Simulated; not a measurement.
# The cost of calculations on CHOSi

CHOSi has 4 atoms, and is taken here with a charge of +1 and with spin multiplicity 1. A run at the CCSDT(Q)/cc-pVDZ level (51 basis functions) needed 22 s, on 1 thread of an Intel Xeon Platinum 8259CL (Cascade Lake).

Neighbour distances: Si–O 1.63 Å, C–O 1.29 Å, C–H 1.12 Å. Single points, computed with an electronic-structure code. Settings: cc-pVDZ (51 functions). Each run used 1 thread of an Intel Xeon Platinum 8259CL (Cascade Lake).

| Method | Energy (hartree) | Correlation energy (hartree) | Wall time | Notes |
| --- | --- | --- | --- | --- |
| PBE | −402.72699 | – | 7.0 s | unrestricted |
| r²SCAN | −402.90898 | – | 15 s | unrestricted |
| HF | −401.86495 | – | 2.1 s | unrestricted |
| B3LYP | −403.01907 | – | 4.7 s | unrestricted |
| PBE0 | −402.74413 | – | 4.2 s | unrestricted |
| ωB97M-V | −402.95241 | – | 9.0 s | unrestricted |
| B2PLYP | −402.77306 | – | 9.0 s | 7 frozen orbitals; unrestricted |
| MP2 | −402.20341 | −0.34852 | 0.90 s | 7 frozen orbitals; also forces |
| RPA@PBE | −402.40890 | −0.59026 | 8.5 s | 7 frozen orbitals; unrestricted |
| MRCISD+Q(8,8) | −402.24723 | – | 16 s | frozen core |
| CCSD(T) | −402.26027 | −0.39531 | 21 s | no frozen orbitals; unrestricted |
| CCSDT(Q) | −402.25456 | −0.39967 | 22 s | 7 frozen orbitals |

On like hardware and at like settings, CCSDT(Q) took about 1.4 times as long as MRCISD+Q(8,8). No ratio to MRCISD+Q(8,8) is drawn for CCSD(T), since the runs differ in settings. ⟨S²⟩ of the unrestricted determinant reaches 0.59, against 0.00 for a pure spin state. The T1 diagnostic reaches 0.051, so coupled cluster is less dependable here than usual.

The CCSDT(Q) run was launched with `dft run in.yaml --threads 1 --pin off --events-out ev --progress --plain --max-ram 2393MiB`.

Times are wall-clock times, each measured once on a shared host, where other jobs can slow it. The program was a development build of December 2026, and later builds may differ in speed. Unless noted, its times include a search for a lower state from other starts. Results belong to these settings; their convergence is not shown here.
